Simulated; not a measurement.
# How long does r²SCAN take for C2H6O2?

C2H6O2 (SMILES CO[CH][OH2+]) has 10 atoms, and is taken here with a charge of +1 and with spin multiplicity 2. A run at the r²SCAN-D4/def2-SVP level (86 basis functions) finished in 2.2 s, on 2 threads of an Arm Neoverse V1. Every run below took under ten seconds.

Neighbour distances: C–O 1.30 to 1.53 Å, O–H 0.98 to 0.99 Å, C–H 1.08 to 1.09 Å. Single points, computed with an electronic-structure code. Settings: unrestricted. Hardware for each run: 2 threads of an Arm Neoverse V1.
- r²SCAN-D4 (def2-SVP, 86 functions; no search from other starts): 2.2 s; energy −229.58471 hartree
- HF (STO-3G, 26 functions): 0.12 s; energy −225.71373 hartree

No ratio is drawn from the two times, since the runs differ in settings.

The r²SCAN-D4/def2-SVP run was launched with `dft run input.yaml --threads 2 --pin off --max-ram 4350MiB --events-out events.jsonl --progress --plain --runs-dir runs`.

Times are wall-clock times, each measured once on a host shared with other jobs, which makes it rough. The times of the program are those of a development build of December 2026. Unless noted, its times include a search for a lower state from other starts. The results hold for the settings shown, and need not be converged.
